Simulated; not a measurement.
# How long does B97 take for C2H2Cl2Si?

C2H2Cl2Si (SMILES ClC1=C(Cl)[SiH2]1) has 7 atoms, and is taken here as neutral and with spin multiplicity 3, which need not be its ground state. A run at the B97/6-31G level (61 basis functions) needed 6.5 s, on 2 threads of an Arm Neoverse V1. Every run below took under ten seconds.

Neighbour distances: C–Cl 1.69 Å, Si–C 1.82 Å, C–C 1.33 Å, Si–H 1.48 Å. Single points, computed with an electronic-structure code. Settings: 6-31G (61 functions); unrestricted. Hardware for each run: 2 threads of an Arm Neoverse V1.

| Method | Energy (hartree) | Wall time |
| --- | --- | --- |
| RPBE | −1286.79618 | 6.0 s |
| B97 | −1286.71186 | 6.5 s |

No ratio is drawn from the two times, because of searches for a lower state.

The B97 run was launched with `dft run in.yaml --threads 2 --pin off --events-out ev --progress --plain --max-ram 4352MiB`.

Times are wall-clock times, each measured once on a shared host, where other jobs can slow it. The times of the program are those of a development build of December 2026. Unless noted, its times include a search for a lower state from other starts. The results hold for the settings shown, and need not be converged.
